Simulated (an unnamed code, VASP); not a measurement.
# The cost of calculations on Cs3NaI4

The system is a crystal of composition Cs3NaI4. A relaxation of cell and atoms at the r²SCAN+rVV10 level (8 atoms, 4×4×4 k mesh) needed 2.0 h in VASP, with 1 MPI rank on an Intel Xeon.

Starting cell: 8 atoms, space group I-43m, edges of 7.766 Å, angles of 109.5°, 45.07 Å³ per atom. Relaxation of cell and atoms, computed with VASP 6.6.1. Settings: plane waves to 550 eV with PAW (Cs_sv, I, Na_pv); a 4×4×4 k mesh; no spin polarisation. r²SCAN+rVV10 took 2.0 h with 1 MPI rank on an Intel Xeon. Result: relaxed volume 46.05 Å³/atom, gap 4.40 eV.

The time of r²SCAN+rVV10 includes a first relaxation with PBE, which took 15 min.

Starting cell: 8 atoms, space group I-43m, edges of 7.929 Å, angles of 109.5°, 47.96 Å³ per atom. Relaxation of cell and atoms, run with the unnamed code. Settings: plane waves to 420 eV with PAW; a 4×4×4 k mesh; no spin polarisation; PBEsol. Result: relaxed volume 45.07 Å³/atom, gap 3.71 eV.

Each step of the r²SCAN+rVV10 run was launched with `mpirun -np 1 vasp_std > vasp.out`.

Times are wall-clock times, each measured once on a host shared with other jobs, which makes it rough. The unnamed code was a development build of December 2026. Gaps are read on the k mesh, which can miss the band edges. Results belong to these settings; their convergence is not shown here.
